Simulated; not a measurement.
# The cost of calculations on CH6O3Sn

CH6O3Sn (SMILES C[O][SnH]([OH])[OH]) has 11 atoms, and is taken here as neutral and with spin multiplicity 3, which need not be its ground state. A run at the r²SCAN-D4/def2-SVP level (112 basis functions) finished in 5.4 s, on 2 threads of an Arm Neoverse V2.

Neighbour distances include: Sn–O 1.92 to 1.94 Å, C–O 1.41 Å, Sn–H 1.66 Å, O–H 0.96 Å. Single point, run with an electronic-structure code. Settings: def2-SVP (112 functions); unrestricted; no search from other starts; core potential. r²SCAN-D4 took 5.4 s on 2 threads of an Arm Neoverse V2. Result: energy −481.22518 hartree.

Another geometry was used too. Neighbour distances include: Sn–O 1.90 to 2.05 Å, C–O 1.52 Å, Sn–H 1.64 Å, O–H 0.94 to 0.98 Å. The geometry need not be a minimum. Single point, run with an electronic-structure code. Settings: def2-mTZVP (145 functions); restricted open-shell; scalar-relativistic; core potential. PBE-D3(BJ)-ATM took 11 s on 4 threads of an Intel Xeon Platinum 8581C (Emerald Rapids). Result: energy −481.48747 hartree.

The r²SCAN-D4/def2-SVP run was launched with `dft run input.yaml --threads 2 --pin off --max-ram 5220MiB --events-out events.jsonl --progress --plain --runs-dir runs`.

Each time is the wall time of a single run on a host shared with other jobs, which makes it rough. The program was a development build of December 2026, and later builds may differ in speed. Unless noted, its times include a search for a lower state from other starts. The results hold for the settings shown, and need not be converged.
